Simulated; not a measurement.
# The cost of calculations on LiGaSe2

The system is a crystal of composition LiGaSe2. A run at the G₀W₀@PBE level (4 atoms, 4×4×4 k mesh) took 9.8 min, on 2 threads of an Intel Xeon Platinum 8488C (Sapphire Rapids). Every run below took under ten minutes.

Cell: 4 atoms, space group R-3m, edges of 6.763 Å, angles of 32°, 19.33 Å³ per atom. Single points, computed with an electronic-structure code. Settings: plane waves to 420 eV with PAW; no spin polarisation. Each run used 2 threads of an Intel Xeon Platinum 8488C (Sapphire Rapids).

| Method | k mesh | Gap (eV) | Wall time | Notes |
| --- | --- | --- | --- | --- |
| G₀W₀@HSE06 | 4×4×4 | 1.55 | 4.6 min | 290 empty bands; screening to 140 eV; contour deformation |
| G₀W₀@LDA | 4×4×4 | 1.10 | 2.3 min | 290 empty bands; screening to 140 eV; contour deformation |
| G₀W₀@PBE | 4×4×4 | 1.16 | 9.8 min | 534 empty bands; screening to 210 eV; contour deformation |
| G₀W₀@PBE | 6×6×6 | 1.05 | 6.2 min | 125 empty bands; screening to 80 eV; contour deformation |

No ratio to G₀W₀@HSE06 is drawn for G₀W₀@PBE (6×6×6 mesh), since the runs differ in settings. The 1.55 eV of G₀W₀@HSE06 is a quasiparticle gap; its starting point has 1.21 eV.

Another cell: 4 atoms, space group R-3m, edges of 6.962 Å, angles of 32°, 21.09 Å³ per atom. Single points with forces, stress and bands on a path, run with an electronic-structure code. Settings: an 8×8×8 k mesh; no spin polarisation. Each one ran with 4 threads of an Intel Xeon Platinum 8488C (Sapphire Rapids).

| Method | Basis | Gap (eV) | Pressure (GPa) | Largest force (eV/Å) | Wall time |
| --- | --- | --- | --- | --- | --- |
| PBE | PAW, 420 eV | 0.49 | −2.2 | 0.192 | 3.4 s |
| r²SCAN | PAW, 500 eV | 0.83 | −3.8 | 0.000 | 6.7 s |

No ratio is drawn from the two times, since the runs differ in settings.

The G₀W₀@PBE (4×4×4 mesh) run was launched with `dft run input.yaml --threads 2 --pin off --max-ram 3686MiB --backend cpu --events-out ev --progress --plain --runs-dir out`.

Each time is the wall time of a single run on a shared host, where other jobs can slow it. The times of the program are those of a development build of December 2026. Gaps are read on the k mesh, which can miss the band edges. Results belong to these settings; their convergence is not shown here.
